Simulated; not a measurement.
# CH9GeNSi at 2 levels of theory: results, times and hardware

CH9GeNSi has 13 atoms, and is taken here with a charge of −1 and with spin multiplicity 2. A run at the RPA@PBE/pcseg-2 level (263 basis functions) needed 5.2 min, on 4 threads of an AMD EPYC. Every run below took under ten minutes.

Neighbour distances include: Ge–N 1.84 Å, Si–N 1.72 Å, C–N 1.46 Å, Ge–H 1.53 to 1.54 Å. Single point, computed with an electronic-structure code. Settings: pcseg-2 (263 functions); restricted open-shell; scalar-relativistic. RPA@PBE (21 frozen orbitals) took 5.2 min on 4 threads of an AMD EPYC. Result: energy −2480.77837 hartree, correlation energy −1.18999 hartree.

Another geometry was used too. Neighbour distances: Ge–N 2.30 Å, Si–N 2.15 Å, C–N 1.82 Å. No bond of normal length joins its 10 pieces, which come within 1.37 Å. The geometry need not be a minimum. Single point with forces, computed with an electronic-structure code. Settings: def2-mTZVP (123 functions); unrestricted. r²SCAN-D4 took 13 s on 4 threads of an AMD EPYC. Result: energy −2464.36331 hartree.

The RPA@PBE/pcseg-2 run was launched with `dft run in.yaml --threads 4 --pin off --events-out ev --progress --plain --max-ram 10444MiB`.

Times are wall-clock times, each measured once on a host shared with other jobs, which makes it rough. The program was a development build of December 2026, and later builds may differ in speed. Unless noted, its times include a search for a lower state from other starts. Results belong to these settings; their convergence is not shown here.
